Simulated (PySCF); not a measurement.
# LiAlCl3: results and run times by method

LiAlCl3 has 5 atoms, and is taken here with a charge of +1 and with spin multiplicity 1. A run at the PBE0-D3(BJ)/def2-TZVP level (162 basis functions) needed 3.5 s in PySCF, on 1 thread of an Arm Neoverse V1. Every run below took under a minute.

Neighbour distances: Al–Cl 2.05 to 2.18 Å, Li–Cl 2.25 Å. Single points, computed with PySCF 2.14.0 (with in-house routines). Settings: def2-TZVP (162 functions); density fitting. Each run used 1 thread of an Arm Neoverse V1.

| Method | Energy (hartree) | HOMO–LUMO gap (eV) | Wall time |
| --- | --- | --- | --- |
| BLYP-D3(BJ) | −1630.60992 | 4.96 | 7.4 s |
| PBE-D3(BJ) | −1629.88227 | 5.18 | 7.4 s |
| M06-L | −1630.59551 | 5.83 | 11 s |
| CAM-B3LYP-D3(BJ) | −1630.64254 | 9.21 | 4.7 s |
| PBE0-D3(BJ) | −1630.02239 | 7.33 | 3.5 s |
| ωB97X-D3(BJ) | −1630.65475 | 11.21 | 4.7 s |

With matching settings and hardware, PBE0-D3(BJ) took about 0.47 times as long as PBE-D3(BJ). A ratio under one can come from fewer iterations or a quieter host. No ratio to PBE-D3(BJ) is drawn for M06-L, since the runs differ in settings.

Each time is the wall time of a single run on a host shared with other jobs, which makes it rough. The results hold for the settings shown, and need not be converged.
